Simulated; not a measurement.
# How long does HSE06 take for Ta23InO59?

The system is a supercell of composition Ta23InO59 with a charge of −1 per cell. A run at the HSE06 level (83 atoms, 1×1×1 k mesh) took 9.1 min, on 8 threads of an Arm Neoverse V2, building on an earlier run. Every run below took under ten minutes.

Cell: 83 atoms, edges of 13.272, 13.272 and 10.709 Å, angles of 90°, 90° and 50.9°, 17.63 Å³ per atom. Single points with forces, run with an electronic-structure code. Settings: a 1×1×1 k mesh; spin-polarised; total moment held. Hardware for each run: 8 threads of an Arm Neoverse V2.

| Method | Basis | Gap (eV) | Largest force (eV/Å) | Net moment (μB) | Wall time | Notes |
| --- | --- | --- | --- | --- | --- | --- |
| PBEsol | PAW (an earlier set), 420 eV | 0.79 | 0.026 | 1.00 | 10 s | started from an earlier run |
| r²SCAN | PAW (an earlier set), 500 eV | 1.33 | 0.251 | 1.00 | 48 s |  |
| HSE06 | PAW (an earlier set), 420 eV | 1.83 | 0.472 | 1.00 | 9.1 min | started from an earlier run; also populations, field gradients and analysis of states |

No ratio to PBEsol is drawn for r²SCAN or HSE06, since the runs differ in settings. The gap is 1.04 eV wider with HSE06 than with PBEsol.

The HSE06 run was launched with `dft run input.yaml --threads 8 --pin off --max-ram 19783MiB --backend cpu --events-out ev --progress --plain --runs-dir out`.

Times are wall-clock times, each measured once on a host shared with other jobs, which makes it rough. The times of the program are those of a development build of December 2026. With spin, its times can include a search for a lower state. Gaps lie between the cell's highest filled and lowest empty level on the k mesh. The results hold for the settings shown, and need not be converged.
